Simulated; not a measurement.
# W2N: results and run times by method

The system is a crystal of composition W2N. A run at the HSE06 level (9 atoms, 9×9×1 k mesh) needed 29 s, on 8 threads of an Intel Xeon Platinum 8488C (Sapphire Rapids). Every run below took under five minutes.

Cell: 9 atoms, space group P-3m1, edges of 2.801, 2.801 and 17.489 Å, angles of 90°, 90° and 120°, 13.20 Å³ per atom. Single points with forces and stress, computed with an electronic-structure code. Settings: no spin polarisation.

| Method | Basis | k mesh | Gap (eV) | Pressure (GPa) | Largest force (eV/Å) | Wall time | Hardware |
| --- | --- | --- | --- | --- | --- | --- | --- |
| PBEsol | PAW (an earlier set), 420 eV | 21×21×4 | none | 0.0 | 0.018 | 9.4 s | 4 threads, Intel Xeon 6975P-C (Granite Rapids) |
| r²SCAN | PAW (an earlier set), 500 eV | 15×15×2 | none | 4.5 | 0.336 | 5.8 s | 4 threads, Intel Xeon 6975P-C (Granite Rapids) |
| HSE06 | PAW (an earlier set), 420 eV | 9×9×1 | none | 1.0 | 0.466 | 29 s | 8 threads, Intel Xeon Platinum 8488C (Sapphire Rapids) |

No ratio to PBEsol is drawn for r²SCAN or HSE06, since the runs differ in hardware or settings.

Starting cell: 9 atoms, space group P-3m1, edges of 2.835, 2.835 and 17.657 Å, angles of 90°, 90° and 120°, 13.66 Å³ per atom. Relaxations of cell and atoms, run with an electronic-structure code. Further output: fields on a grid. Settings: no spin polarisation. Each run used 8 threads of an Intel Xeon 6975P-C (Granite Rapids).

| Method | Basis | k mesh | Relaxed volume (Å³/atom) | Gap (eV) | Wall time |
| --- | --- | --- | --- | --- | --- |
| PBE | PAW (an earlier set), 420 eV | 15×15×2 | 13.59 | none | 13 s |
| r²SCAN | PAW (an earlier set), 600 eV | 18×18×4 | 13.40 | none | 92 s |

No ratio is drawn from the two times, since the runs differ in settings.

The HSE06 run was launched with `dft run input.yaml --threads 8 --pin off --max-ram 22528MiB --backend cpu --events-out ev --progress --plain --runs-dir out`.

Each time is the wall time of a single run on a shared host, where other jobs can slow it. The program was a development build of December 2026, and later builds may differ in speed. The results hold for the settings shown, and need not be converged.
